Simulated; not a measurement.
# Timings for Ga2Sn2O3: PBE and r²SCAN

The system is a crystal of composition Ga2Sn2O3. A run at the r²SCAN level (14 atoms, 4×4×4 k mesh) needed 45 s, on 1 thread of an Arm Neoverse V2. Every run below took under five minutes.

Cell: 14 atoms, space group I2_13, edges of 7.783 Å, angles of 109.5°, 25.92 Å³ per atom. Single points with forces and stress, run with an electronic-structure code. Settings: a 4×4×4 k mesh; no spin polarisation. Hardware for each run: 1 thread of an Arm Neoverse V2.

| Method | Basis | Gap (eV) | Pressure (GPa) | Largest force (eV/Å) | Wall time | Notes |
| --- | --- | --- | --- | --- | --- | --- |
| PBE | PAW, 420 eV | 1.52 | 0.0 | 0.002 | 4.8 min | also bands on a path, DOS, populations and fields on a grid |
| r²SCAN | PAW, 500 eV | 1.75 | −2.5 | 0.619 | 45 s |  |

No ratio is drawn from the two times, since the runs differ in settings.

The r²SCAN run was launched with `dft run input.yaml --threads 1 --pin off --max-ram 2560MiB --backend cpu --events-out ev --progress --plain --runs-dir out`.

Each time is the wall time of a single run on a host shared with other jobs, which makes it rough. The program was a development build of December 2026, and later builds may differ in speed. Gaps are read on the k mesh, which can miss the band edges. The results hold for the settings shown, and need not be converged.
